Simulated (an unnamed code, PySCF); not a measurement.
# What CCSD(T) cost for C5H12O

C5H12O (SMILES CCC(C)CO) has 18 atoms, and is taken here as neutral and with spin multiplicity 1. A run at the CCSD(T)/def2-TZVPP level (354 basis functions) needed 15 s in the unnamed code, on one NVIDIA H100 GPU and 2 threads of an AMD EPYC 7R13 (Zen 3).

Neighbour distances: C–O 1.41 Å, C–C 1.52 to 1.53 Å, O–H 0.96 Å, C–H 1.09 to 1.10 Å. Single points, computed with the unnamed code. Hardware for each run: one NVIDIA H100 GPU and 2 threads of an AMD EPYC 7R13 (Zen 3).

| Method | Basis | Energy (hartree) | Correlation energy (hartree) | HOMO–LUMO gap (eV) | Dipole (D) | Wall time | Notes |
| --- | --- | --- | --- | --- | --- | --- | --- |
| BLYP-D4 | def2-TZVPP (354 functions) | −272.97436 | – | 6.18 | – | 3.2 s |  |
| revPBE-D4 | def2-TZVPP (354 functions) | −273.03785 | – | 6.31 | – | 2.6 s |  |
| B97M-V | def2-TZVPP (354 functions) | −273.07012 | – | 7.01 | – | 3.7 s |  |
| r²SCAN-D4 | def2-TZVPP (354 functions) | −272.92563 | – | 7.34 | 1.51 | 3.9 s | also forces |
| BHLYP-D4 | def2-TZVPP (354 functions) | −272.93321 | – | 10.91 | – | 3.6 s |  |
| HSE06-D4 | def2-TZVPP (354 functions) | −272.75430 | – | 7.97 | – | 3.1 s |  |
| PBE0-D4 | def2-TZVPP (354 functions) | −272.77138 | – | 8.75 | – | 3.4 s |  |
| B2PLYP | def2-TZVPP (354 functions) | −272.84327 | – | – | – | 3.4 s | 6 frozen orbitals |
| MP2 | def2-QZVPP (702 functions) | −272.50619 | −1.20050 | – | – | 7.5 s | 6 frozen orbitals |
| RPA@PBE | def2-TZVPP (354 functions) | −273.09586 | −1.86121 | – | – | 4.6 s | 6 frozen orbitals |
| CCSD(T) | def2-TZVPP (354 functions) | −272.52278 | −1.23000 | – | – | 15 s | 6 frozen orbitals |

No ratio to BLYP-D4/def2-TZVPP is drawn for the higher levels, because of different settings or a GPU on a shared host.

Another geometry was used too. Neighbour distances: C–O 1.41 Å, C–C 1.52 to 1.77 Å, O–H 0.96 Å, C–H 1.09 to 1.10 Å. The geometry need not be a minimum. Single points, run with PySCF 2.14.0. Settings: 6-31G* (108 functions). Hardware for each run: 1 thread of an Intel Xeon at 2.7 GHz.

| Method | Energy (hartree) | Correlation energy (hartree) | HOMO–LUMO gap (eV) | Dipole (D) | Notes |
| --- | --- | --- | --- | --- | --- |
| PBE | −272.57780 | – | 6.88 | 1.41 |  |
| r²SCAN | −272.77479 | – | 7.91 | 1.49 |  |
| B3LYP | −272.95320 | – | 8.85 | 1.50 |  |
| B2PLYP | −272.61210 | – | – | – | 6 frozen orbitals |
| CCSD(T) | −272.08042 | −0.92559 | – | – | 6 frozen orbitals |

The CCSD(T)/def2-TZVPP run was launched with `dft run in.yaml --threads 2 --pin off --events-out ev --progress --plain --max-ram 22528MiB --backend cuda --devices 0, --max-vram 18GiB`.

Each time is the wall time of a single run on a shared host, where other jobs can slow it. Other jobs may have used the GPU too. The times of the unnamed code are those of a development build of December 2026. Unless noted, its times include a search for a lower state from other starts. The results hold for the settings shown, and need not be converged.
